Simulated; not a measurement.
# CH3Cl2OTa: results and run times by method

CH3Cl2OTa (SMILES [CH3][Ta](=[O])([Cl])[Cl]) has 8 atoms, and is taken here as neutral and with spin multiplicity 1. A run at the CCSD(T)/def2-TZVPP level (244 basis functions) finished in 4.8 min, on 4 threads of an Arm Neoverse V1.

Neighbour distances: Ta–Cl 2.29 Å, Ta–O 1.70 Å, Ta–C 2.13 Å, C–H 1.09 Å. Single points, run with an electronic-structure code. Settings: core potential. Hardware for each run: 4 threads of an Arm Neoverse V1.

| Method | Basis | Energy (hartree) | Correlation energy (hartree) | HOMO–LUMO gap (eV) | Dipole (D) | Wall time | Notes |
| --- | --- | --- | --- | --- | --- | --- | --- |
| LDA | def2-TZVPP (244 functions) | −1088.87152 | – | 4.38 | – | 1.8 s |  |
| BLYP-D4 | def2-TZVPP (244 functions) | −1092.82845 | – | 4.44 | – | 2.9 s |  |
| B97M-V | def2-TZVPP (244 functions) | −1092.60698 | – | 5.04 | – | 13 s |  |
| r²SCAN-D4 | def2-TZVPP (244 functions) | −1092.77697 | – | 4.93 | 2.32 | 7.0 s | also forces |
| HF | def2-TZVPP (244 functions) | −1090.15364 | – | – | – | 19 s |  |
| BHLYP-D4 | def2-TZVPP (244 functions) | −1092.67430 | – | 8.95 | – | 4.6 s |  |
| HSE06-D4 | def2-TZVPP (244 functions) | −1092.39612 | – | 5.90 | – | 4.5 s |  |
| PBE0-D4 | def2-TZVPP (244 functions) | −1092.41829 | – | 6.68 | – | 4.2 s |  |
| PBE-QIDH | def2-TZVPP (244 functions) | −1092.14323 | – | – | – | 7.5 s | 12 frozen orbitals |
| MP2 | def2-QZVPP (425 functions) | −1091.51711 | −1.33180 | – | – | 20 s | 12 frozen orbitals |
| RPA@PBE | def2-TZVPP (244 functions) | −1091.92051 | −1.84704 | – | – | 7.0 s | 12 frozen orbitals |
| CCSD(T) | def2-TZVPP (244 functions) | −1091.43512 | −1.28149 | – | – | 4.8 min | 12 frozen orbitals |

With matching settings and hardware, PBE-QIDH/def2-TZVPP took about 4.3 times as long as LDA/def2-TZVPP, RPA@PBE/def2-TZVPP about 4.0 times and CCSD(T)/def2-TZVPP about 160 times. No ratio to LDA/def2-TZVPP is drawn for r²SCAN-D4/def2-TZVPP or MP2/def2-QZVPP, since the runs differ in settings.

The CCSD(T)/def2-TZVPP run was launched with `dft run in.yaml --threads 4 --pin off --events-out ev --progress --plain --max-ram 10444MiB`.

Times are wall-clock times, each measured once on a shared host, where other jobs can slow it. The times of the program are those of a development build of December 2026. Unless noted, its times include a search for a lower state from other starts. The results hold for the settings shown, and need not be converged.
